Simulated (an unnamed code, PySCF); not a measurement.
# The cost of calculations on C6H5Br

C6H5Br (SMILES Brc1ccccc1) has 12 atoms, and is taken here as neutral and with spin multiplicity 1. A run at the CCSD(T)/def2-TZVPP level (304 basis functions) needed 8.5 s in the unnamed code, on one NVIDIA H100 GPU and 2 threads of an AMD EPYC 7R13 (Zen 3).

Neighbour distances: C–Br 1.89 Å, C–C 1.39 Å, C–H 1.08 Å. Single points, computed with the unnamed code. Each run used one NVIDIA H100 GPU and 2 threads of an AMD EPYC 7R13 (Zen 3).

| Method | Basis | Energy (hartree) | Correlation energy (hartree) | HOMO–LUMO gap (eV) | Dipole (D) | Wall time | Notes |
| --- | --- | --- | --- | --- | --- | --- | --- |
| LDA | def2-TZVPP (304 functions) | −2800.19406 | – | 4.50 | – | 2.0 s |  |
| BLYP-D4 | def2-TZVPP (304 functions) | −2805.84167 | – | 4.53 | – | 1.8 s |  |
| B97M-V | def2-TZVPP (304 functions) | −2805.44122 | – | 5.01 | – | 2.4 s |  |
| r²SCAN-D4 | def2-TZVPP (304 functions) | −2805.73960 | – | 4.93 | 1.79 | 2.4 s | also forces |
| HSE06-D4 | def2-TZVPP (304 functions) | −2805.31099 | – | 5.73 | – | 2.1 s |  |
| PBE0-D4 | def2-TZVPP (304 functions) | −2805.32039 | – | 6.49 | – | 1.8 s |  |
| r²SCAN0-D4 | def2-TZVPP (304 functions) | −2805.71278 | – | 6.72 | – | 2.4 s |  |
| B2PLYP | def2-TZVPP (304 functions) | −2805.29842 | – | – | – | 4.2 s | 15 frozen orbitals |
| MP2 | def2-QZVPP (581 functions) | −2804.27223 | −1.59635 | – | – | 5.5 s | 15 frozen orbitals |
| RPA@PBE | def2-TZVPP (304 functions) | −2804.44308 | −1.89120 | – | – | 6.0 s | 15 frozen orbitals |
| CCSD(T) | def2-TZVPP (304 functions) | −2803.91962 | −1.30243 | – | – | 8.5 s | 15 frozen orbitals |

No ratio to LDA/def2-TZVPP is drawn for the higher levels, because of different settings or a GPU on a shared host.

Another geometry was used too. Neighbour distances: C–Br 1.91 Å, C–C 1.39 Å, C–H 1.08 Å. Single points, run with PySCF 2.14.0. Settings: density fitting. Each run used 4 threads of an Arm Neoverse N1.

| Method | Basis | Energy (hartree) | Correlation energy (hartree) | HOMO–LUMO gap (eV) | Dipole (D) | Notes |
| --- | --- | --- | --- | --- | --- | --- |
| PBE-D4 | def2-TZVPP (304 functions) | −2805.21127 | – | 4.55 | 1.73 |  |
| r²SCAN-D4 | def2-TZVPP (304 functions) | −2805.73964 | – | 4.92 | 1.85 |  |
| B3LYP-D4 | def2-TZVPP (304 functions) | −2805.94123 | – | 6.08 | 1.81 |  |
| B2PLYP | def2-TZVPP (304 functions) | −2805.29848 | – | – | – | 15 frozen orbitals |
| MP2 | cc-pVTZ (293 functions) | −2803.82769 | −1.17102 | – | – | 15 frozen orbitals |
| CCSD(T) | cc-pVDZ (136 functions) | −2803.51293 | −0.99002 | – | – | 15 frozen orbitals |

The CCSD(T)/def2-TZVPP run was launched with `dft run in.yaml --threads 2 --pin off --events-out ev --progress --plain --max-ram 22528MiB --backend cuda --devices 0, --max-vram 18GiB`.

Times are wall-clock times, each measured once on a shared host, where other jobs can slow it. Other jobs may have used the GPU too. The unnamed code was a development build of December 2026, and later builds may differ in speed. Unless noted, its times include a search for a lower state from other starts. Results belong to these settings; their convergence is not shown here.
